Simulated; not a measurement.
# B32N33 at 2 levels of theory: results, times and hardware

The system is a supercell of composition B32N33 with a charge of +1 per cell. A run at the HSE06 level (65 atoms, 1×1×1 shifted k mesh) took 5.8 s, on one NVIDIA GB200 GPU and 8 threads of an Arm Neoverse V2. Every run below took under ten seconds.

Cell: 65 atoms, edges of 7.212 Å, angles of 90°, 5.77 Å³ per atom. Single point with forces, populations and analysis of states, computed with an electronic-structure code. Settings: plane waves to 420 eV with PAW; a 1×1×1 shifted k mesh; no spin polarisation; symmetry off. HSE06 took 5.8 s on one NVIDIA GB200 GPU and 8 threads of an Arm Neoverse V2. Result: gap 2.16 eV, largest force 1.443 eV/Å.

The forces show that the atoms are well away from equilibrium.

Starting cell: 65 atoms, edges of 7.212 Å, angles of 90°, 5.77 Å³ per atom. Its atoms' positions may differ from those above. Relaxation of the atoms, run with an electronic-structure code. Further output: populations. Settings: plane waves to 420 eV with PAW; a 1×1×1 shifted k mesh; no spin polarisation; symmetry off. PBEsol took 6.0 s on one NVIDIA GB200 GPU and 8 threads of an Arm Neoverse V2. Result: gap 0.76 eV.

The HSE06 run was launched with `dft run in.yaml --threads 8 --pin off --max-ram 118750MiB --runs-dir r --events-out ev --progress --plain --backend cuda --devices 0, --max-vram 170GiB`.

Each time is the wall time of a single run on a host shared with other jobs, which makes it rough. Other jobs may have used the GPU too. The program was a development build of December 2026, and later builds may differ in speed. Gaps lie between the cell's highest filled and lowest empty level on the k mesh. The 1×1×1 mesh is coarse, and a denser one would cost more. The results hold for the settings shown, and need not be converged.
